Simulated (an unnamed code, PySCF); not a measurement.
# How long does CCSDT(Q) take for BNH2?

BNH2 has 4 atoms, and is taken here with a charge of +1 and with spin multiplicity 2. A run at the CCSDT(Q)/cc-pVTZ level (88 basis functions) needed 9.0 s in the unnamed code, on one NVIDIA H100 GPU and 2 threads of an AMD EPYC 7R13 (Zen 3). Every run below took under five minutes.

Neighbour distances: B–N 1.23 Å, N–H 0.99 Å, B–H 1.17 Å. Single points, run with the unnamed code.

| Method | Basis | Energy (hartree) | Correlation energy (hartree) | Wall time | Hardware | Notes |
| --- | --- | --- | --- | --- | --- | --- |
| BLYP | cc-pVTZ (88 functions) | −80.39058 | – | 1.6 s | 1 × NVIDIA H100 + 2 threads, AMD EPYC 7R13 (Zen 3) | unrestricted |
| PBE | cc-pVTZ (88 functions) | −80.29733 | – | 2.1 s | 1 × NVIDIA H100 + 2 threads, AMD EPYC 7R13 (Zen 3) | unrestricted |
| r²SCAN | cc-pVTZ (88 functions) | −80.36460 | – | 2.6 s | 1 × NVIDIA H100 + 2 threads, AMD EPYC 7R13 (Zen 3) | unrestricted; also forces |
| HF | cc-pVTZ (88 functions) | −79.97368 | – | 0.36 s | 1 thread, AMD EPYC 7R13 (Zen 3) | unrestricted |
| B3LYP | cc-pVTZ (88 functions) | −80.42151 | – | 1.2 s | 1 × NVIDIA H100 + 2 threads, AMD EPYC 7R13 (Zen 3) | unrestricted |
| HSE06 | 6-31G (22 functions) | −80.25455 | – | 1.0 s | 1 thread, AMD EPYC 7R13 (Zen 3) | unrestricted |
| PBE0 | cc-pVTZ (88 functions) | −80.31031 | – | 1.1 s | 1 × NVIDIA H100 + 2 threads, AMD EPYC 7R13 (Zen 3) | unrestricted; also forces |
| B2PLYP | cc-pVTZ (88 functions) | −80.34726 | – | 1.7 s | 1 × NVIDIA H100 + 2 threads, AMD EPYC 7R13 (Zen 3) | 2 frozen orbitals; unrestricted |
| RPA@PBE | cc-pVTZ (88 functions) | −80.38001 | −0.42185 | 1.8 s | 1 × NVIDIA H100 + 2 threads, AMD EPYC 7R13 (Zen 3) | 2 frozen orbitals; unrestricted |
| CCSD(T) | cc-pVTZ (88 functions) | −80.23658 | −0.26290 | 3.8 s | 1 × NVIDIA H100 + 2 threads, AMD EPYC 7R13 (Zen 3) | 2 frozen orbitals; unrestricted; also forces |
| CCSD(T) | def2-QZVPP (174 functions) | −80.25843 | −0.27785 | 7.0 s | 4 threads, Arm Neoverse V2 | 2 frozen orbitals; unrestricted |
| CCSDT(Q) | cc-pVTZ (88 functions) | −80.23763 | −0.26395 | 9.0 s | 1 × NVIDIA H100 + 2 threads, AMD EPYC 7R13 (Zen 3) | 2 frozen orbitals; unrestricted |
| CCSDTQ | 6-31G (22 functions) | −80.05118 | −0.14060 | 25 s | 1 × NVIDIA H100 + 2 threads, AMD EPYC 7R13 (Zen 3) | 2 frozen orbitals; unrestricted |
| full CI | 6-31G (22 functions) | −80.05117 | – | 15 s | 1 × NVIDIA H100 + 2 threads, AMD EPYC 7R13 (Zen 3) | 2 frozen orbitals; restricted open-shell |

No ratio to PBE/cc-pVTZ is drawn for the higher levels, because of different hardware or settings or searches for a lower state. CCSDT(Q)/cc-pVTZ lies 1.05 millihartree below CCSD(T)/cc-pVTZ. A busy host probably lengthened the runs of CCSDTQ/6-31G and full CI/6-31G.

Neighbour distances at the start: B–N 1.30 Å, N–H 1.01 Å, B–H 1.17 Å. Geometry optimisations, computed with the unnamed code. Settings: unrestricted.

| Method | Basis | Energy (hartree) | Correlation energy (hartree) | Wall time | Hardware | Notes |
| --- | --- | --- | --- | --- | --- | --- |
| PBE-D4 | def2-TZVPP (90 functions) | −80.31038 | – | 68 s | 2 threads, virtual AMD Turin (Zen 5) |  |
| r²SCAN-D4 | def2-TZVPP (90 functions) | −80.37515 | – | 50 s | 2 threads, virtual AMD Turin (Zen 5) |  |
| B3LYP-D4 | def2-TZVPP (90 functions) | −80.43296 | – | 46 s | 2 threads, virtual AMD Turin (Zen 5) |  |
| B2PLYP | def2-TZVPP (90 functions) | −80.35743 | – | 45 s | 2 threads, virtual AMD Turin (Zen 5) | 2 frozen orbitals |
| MP2 | def2-TZVPP (90 functions) | −80.21463 | −0.23259 | 67 s | 1 thread, Intel Xeon at 2.5 GHz (Skylake/Cascade Lake) | 2 frozen orbitals |
| CCSD(T) | cc-pV(T+d)Z | −80.24575 | −0.26659 | 1.8 min | 2 threads, virtual AMD Turin (Zen 5) | 2 frozen orbitals |

No ratio to PBE-D4/def2-TZVPP is drawn for the higher levels, because of different hardware or settings or possibly different numbers of steps.

Another geometry was used too. Neighbour distances: B–N 1.31 Å, N–H 1.02 Å, B–H 1.19 Å. Single points, computed with PySCF 2.14.0 (with in-house routines). Settings: unrestricted. Each run used 1 thread of an Arm Neoverse V1.

| Method | Basis | Energy (hartree) | Correlation energy (hartree) | Notes |
| --- | --- | --- | --- | --- |
| HF | jun-cc-pV(T+d)Z (106 functions) | −79.97890 | – | density fitting |
| ωB97X-D3(BJ) | ma-def2-TZVP (82 functions) | −80.45544 | – | density fitting; also fields on a grid |
| MP2 | jun-cc-pV(T+d)Z (106 functions) | −80.21391 | −0.23499 | 2 frozen orbitals |
| CCSD(T) | jun-cc-pV(T+d)Z (106 functions) | −80.24660 | −0.26769 | 2 frozen orbitals |

No ratio to HF/jun-cc-pV(T+d)Z is drawn for ωB97X-D3(BJ)/ma-def2-TZVP, MP2/jun-cc-pV(T+d)Z or CCSD(T)/jun-cc-pV(T+d)Z, since the runs differ in settings. MP2/jun-cc-pV(T+d)Z gives 88 % of the correlation energy of CCSD(T)/jun-cc-pV(T+d)Z.

The CCSDT(Q)/cc-pVTZ run was launched with `dft run in.yaml --threads 2 --pin off --events-out ev --progress --plain --max-ram 16896MiB --backend cuda --devices 0, --max-vram 18GiB`.

Times are wall-clock times, each measured once on a shared host, where other jobs can slow it. Other jobs may have used the GPU too. The unnamed code was a development build of December 2026, and later builds may differ in speed. Unless noted, its times include a search for a lower state from other starts. The results hold for the settings shown, and need not be converged.
